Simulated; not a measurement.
# CH4ClFMgO: results and run times by method

CH4ClFMgO has 9 atoms, and is taken here as neutral and with spin multiplicity 1. A geometry optimisation at the B3LYP-D4/def2-SVP level (98 basis functions) needed 40 s, on 2 threads of an Intel Xeon Platinum 8488C (Sapphire Rapids). Every run below took under a minute.

Neighbour distances at the start include: Mg–Cl 2.19 Å, Mg–F 1.91 Å, C–O 1.41 Å, O–H 0.97 Å. No bond of normal length joins MgClF and CH4O, which come within 2.18 Å. Geometry optimisation, computed with an electronic-structure code. Settings: def2-SVP (98 functions). B3LYP-D4 took 40 s on 2 threads of an Intel Xeon Platinum 8488C (Sapphire Rapids). Result: energy −875.69559 hartree, dipole 6.05 D.

Neighbour distances at the start include: Mg–Cl 2.25 Å, Mg–F 1.91 Å, C–O 1.45 Å, O–H 0.98 Å. No bond of normal length joins MgClF and CH4O, which come within 2.17 Å. Geometry optimisation, run with an electronic-structure code. Settings: 6-31G (61 functions). CAM-B3LYP took 35 s on 2 threads of an Arm Neoverse V2. Result: energy −875.86087 hartree, dipole 6.55 D.

The B3LYP-D4/def2-SVP run was launched with `dft run input.yaml --threads 2 --pin off --max-ram 3072MiB --backend cpu --events-out ev --progress --plain --runs-dir out`.

Times are wall-clock times, each measured once on a shared host, where other jobs can slow it. The times of the program are those of a development build of December 2026. Unless noted, its times include a search for a lower state from other starts. Results belong to these settings; their convergence is not shown here.
